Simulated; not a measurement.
# How long does r²SCAN take for Na3Cu?

The system is a crystal of composition Na3Cu. A relaxation of cell and atoms at the r²SCAN level (4 atoms, 14×14×14 k mesh) finished in 11 min, on 1 thread of an Arm Neoverse V1.

Starting cell: 4 atoms, space group I4/mmm, edges of 5.496 Å, angles of 127.5°, 127.5° and 77.4°, 25.34 Å³ per atom. Relaxations of cell and atoms, computed with an electronic-structure code. Settings: no spin polarisation.
- LDA (plane waves to 420 eV with PAW; 6×6×6 mesh): 17 s on 2 threads of an Arm Neoverse V2; relaxed volume 22.55 Å³/atom, no gap
- PBE (plane waves to 420 eV with PAW; 14×14×14 mesh): 5.9 min on 1 thread of an Intel Xeon 6975P-C (Granite Rapids); relaxed volume 25.63 Å³/atom, no gap
- r²SCAN (plane waves to 500 eV with PAW; 14×14×14 mesh): 11 min on 1 thread of an Arm Neoverse V1; relaxed volume 24.96 Å³/atom, no gap

No ratio to PBE is drawn for r²SCAN, since the runs differ in hardware and settings.

The r²SCAN run was launched with `dft run input.yaml --threads 1 --pin off --max-ram 2560MiB --backend cpu --events-out ev --progress --plain --runs-dir out`.

Each time is the wall time of a single run on a shared host, where other jobs can slow it. The program was a development build of December 2026, and later builds may differ in speed. Results belong to these settings; their convergence is not shown here.
